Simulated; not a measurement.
# CH5AlBGa at 11 levels of theory: results, times and hardware

CH5AlBGa has 9 atoms, and is taken here as neutral and with spin multiplicity 1. A run at the CCSD(T)/def2-TZVPP level (222 basis functions) took 4.0 min, on 2 threads of an Arm Neoverse N1. Every run below took under five minutes.

Neighbour distances include: Ga–Al 2.81 Å, Ga–B 2.50 Å, Al–C 2.09 Å, Al–B 2.22 Å. Single points, run with an electronic-structure code. Hardware for each run: 2 threads of an Arm Neoverse N1.

| Method | Basis | Energy (hartree) | Correlation energy (hartree) | HOMO–LUMO gap (eV) | Dipole (D) | Wall time | Notes |
| --- | --- | --- | --- | --- | --- | --- | --- |
| LDA | def2-TZVPP (222 functions) | −2228.48541 | – | 1.66 | – | 3.6 s |  |
| revPBE-D4 | def2-TZVPP (222 functions) | −2233.05577 | – | 1.76 | – | 6.0 s |  |
| B97M-V | def2-TZVPP (222 functions) | −2232.82743 | – | 1.94 | – | 30 s |  |
| r²SCAN-D4 | def2-TZVPP (222 functions) | −2233.15728 | – | 2.03 | 0.84 | 16 s | also forces |
| BHLYP-D4 | def2-TZVPP (222 functions) | −2233.18114 | – | 4.65 | – | 11 s |  |
| HSE06-D4 | def2-TZVPP (222 functions) | −2232.78036 | – | 2.48 | – | 11 s |  |
| PBE0-D4 | def2-TZVPP (222 functions) | −2232.79176 | – | 3.22 | – | 10 s |  |
| B2PLYP | def2-TZVPP (222 functions) | −2232.68516 | – | – | – | 17 s | 16 frozen orbitals |
| MP2 | def2-QZVPP (423 functions) | −2231.50173 | −0.84683 | – | – | 73 s | 16 frozen orbitals |
| RPA@PBE | def2-TZVPP (222 functions) | −2231.53700 | −0.99306 | – | – | 20 s | 16 frozen orbitals |
| CCSD(T) | def2-TZVPP (222 functions) | −2231.24492 | −0.63978 | – | – | 4.0 min | 16 frozen orbitals |

On like hardware and at like settings, B2PLYP/def2-TZVPP took about 4.8 times as long as LDA/def2-TZVPP, RPA@PBE/def2-TZVPP about 5.6 times and CCSD(T)/def2-TZVPP about 68 times. No ratio to LDA/def2-TZVPP is drawn for r²SCAN-D4/def2-TZVPP or MP2/def2-QZVPP, since the runs differ in settings.

The CCSD(T)/def2-TZVPP run was launched with `dft run in.yaml --threads 2 --pin off --events-out ev --progress --plain --max-ram 4352MiB`.

Each time is the wall time of a single run on a host shared with other jobs, which makes it rough. The times of the program are those of a development build of December 2026. Unless noted, its times include a search for a lower state from other starts. Results belong to these settings; their convergence is not shown here.
